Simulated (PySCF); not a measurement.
# Timings for C3H2BrNSSe: WP04 and B3LYP

C3H2BrNSSe (SMILES [SeH]c1sncc1Br) has 9 atoms, and is taken here as neutral and with spin multiplicity 1. A run at the B3LYP/def2-SVP level (148 basis functions) took 22 s in PySCF, on 1 thread of an Intel Xeon at 2.5 GHz.

Neighbour distances include: C–Br 1.89 Å, C–Se 1.88 Å, N–S 1.63 Å, C–S 1.73 Å. NMR calculation, run with PySCF 2.14.0 (with in-house routines). Settings: pcSseg-1 (184 functions); density fitting; continuum solvent, acetone. WP04 took 58 s on 1 thread of an Intel Xeon at 2.5 GHz. Result: mean C shielding 16.2 ppm, mean H shielding 25.24 ppm, HOMO–LUMO gap 4.46 eV.

The geometry is the same as above. Single point, computed with PySCF 2.14.0 (with in-house routines). Settings: def2-SVP (148 functions); density fitting; continuum solvent, acetone. B3LYP took 22 s on 1 thread of an Intel Xeon at 2.5 GHz. Result: energy −5543.36309 hartree, HOMO–LUMO gap 5.12 eV, dipole 2.39 D.

Times are wall-clock times, each measured once on a shared host, where other jobs can slow it. The results hold for the settings shown, and need not be converged.
